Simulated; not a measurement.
# Timings for C2H8S2Si: LDA, CCSD(T) and more

C2H8S2Si (SMILES CCSS[SiH3]) has 13 atoms, and is taken here as neutral and with spin multiplicity 1. A run at the CCSD(T)/def2-TZVPP level (300 basis functions) finished in 7.0 min, on 4 threads of an Intel Xeon at 2.5 GHz. Every run below took under ten minutes.

Neighbour distances include: S–S 2.06 Å, Si–S 2.14 Å, C–S 1.81 Å, C–C 1.51 Å. Single points, run with an electronic-structure code. Each one ran with 4 threads of an Intel Xeon at 2.5 GHz.

| Method | Basis | Energy (hartree) | Correlation energy (hartree) | HOMO–LUMO gap (eV) | Dipole (D) | Wall time | Notes |
| --- | --- | --- | --- | --- | --- | --- | --- |
| LDA | def2-TZVPP (300 functions) | −1162.31465 | – | 3.73 | – | 6.0 s |  |
| BLYP-D4 | def2-TZVPP (300 functions) | −1166.95683 | – | 3.81 | – | 7.0 s |  |
| B97M-V | def2-TZVPP (300 functions) | −1166.72064 | – | 4.44 | – | 25 s |  |
| r²SCAN-D4 | def2-TZVPP (300 functions) | −1166.86537 | – | 4.24 | 1.82 | 15 s | also forces |
| CAM-B3LYP-D4 | def2-TZVPP (300 functions) | −1166.97933 | – | 8.43 | – | 13 s |  |
| HSE06-D4 | def2-TZVPP (300 functions) | −1166.47823 | – | 5.20 | – | 11 s |  |
| PBE0-D4 | def2-TZVPP (300 functions) | −1166.50553 | – | 5.98 | – | 12 s |  |
| PBE-QIDH | def2-TZVPP (300 functions) | −1166.22824 | – | – | – | 17 s | 17 frozen orbitals |
| MP2 | def2-QZVPP (564 functions) | −1165.41109 | −0.89852 | – | – | 70 s | 17 frozen orbitals |
| RPA@PBE | def2-TZVPP (300 functions) | −1165.86315 | −1.45313 | – | – | 19 s | 17 frozen orbitals |
| CCSD(T) | def2-TZVPP (300 functions) | −1165.42140 | −0.94427 | – | – | 7.0 min | 17 frozen orbitals |

At the same numerical settings on the same kind of machine, PBE-QIDH/def2-TZVPP took about 2.7 times as long as LDA/def2-TZVPP, RPA@PBE/def2-TZVPP about 3.1 times and CCSD(T)/def2-TZVPP about 69 times. No ratio to LDA/def2-TZVPP is drawn for r²SCAN-D4/def2-TZVPP or MP2/def2-QZVPP, since the runs differ in settings.

The CCSD(T)/def2-TZVPP run was launched with `dft run in.yaml --threads 4 --pin off --events-out ev --progress --plain --max-ram 10444MiB`.

Each time is the wall time of a single run on a shared host, where other jobs can slow it. The program was a development build of December 2026, and later builds may differ in speed. Unless noted, its times include a search for a lower state from other starts. Results belong to these settings; their convergence is not shown here.
